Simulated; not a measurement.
# Timings for CPd19: PBE, MP2 and more

CPd19 has 20 atoms, and is taken here as neutral and with spin multiplicity 1. A run at the MP2/def2-SVP level (603 basis functions) took 99 s, on one NVIDIA H100 GPU and 4 threads of an AMD EPYC 7R13 (Zen 3), building on an earlier run.

Neighbour distances: Pd–Pd 2.53 to 3.43 Å, Pd–C 1.84 to 1.85 Å. Single points, run with an electronic-structure code. Settings: no search from other starts; core potential; started from an earlier run. Hardware for each run: one NVIDIA H100 GPU and 4 threads of an AMD EPYC 7R13 (Zen 3).
- BLYP-D4 (def2-TZVP, 791 functions; density fitting): 19 s; energy −2468.79787 hartree, HOMO–LUMO gap 0.01 eV
- PBE-D4 (def2-TZVP, 791 functions; density fitting; also forces): 20 s; energy −2469.69958 hartree, HOMO–LUMO gap 0.00 eV, dipole 0.67 D
- r²SCAN-D4 (def2-TZVP, 791 functions; density fitting): 17 s; energy −2470.06864 hartree, HOMO–LUMO gap 0.04 eV
- PBE0-D4 (def2-TZVP, 791 functions; density fitting): 28 s; energy −2468.72679 hartree, HOMO–LUMO gap 0.97 eV
- MP2 (def2-SVP, 603 functions; 1 frozen orbital): 99 s; energy −2459.08500 hartree, correlation energy −8.58574 hartree

No ratio to PBE-D4/def2-TZVP is drawn for r²SCAN-D4/def2-TZVP, PBE0-D4/def2-TZVP or MP2/def2-SVP, since the runs differ in settings.

The MP2/def2-SVP run was launched with `dft run in.yaml --threads 4 --pin off --events-out ev --progress --plain --max-ram 66560MiB --backend cuda --devices 0, --max-vram 37GiB`.

Each time is the wall time of a single run on a host shared with other jobs, which makes it rough. Other jobs may have used the GPU too. The times of the program are those of a development build of December 2026. Results belong to these settings; their convergence is not shown here.
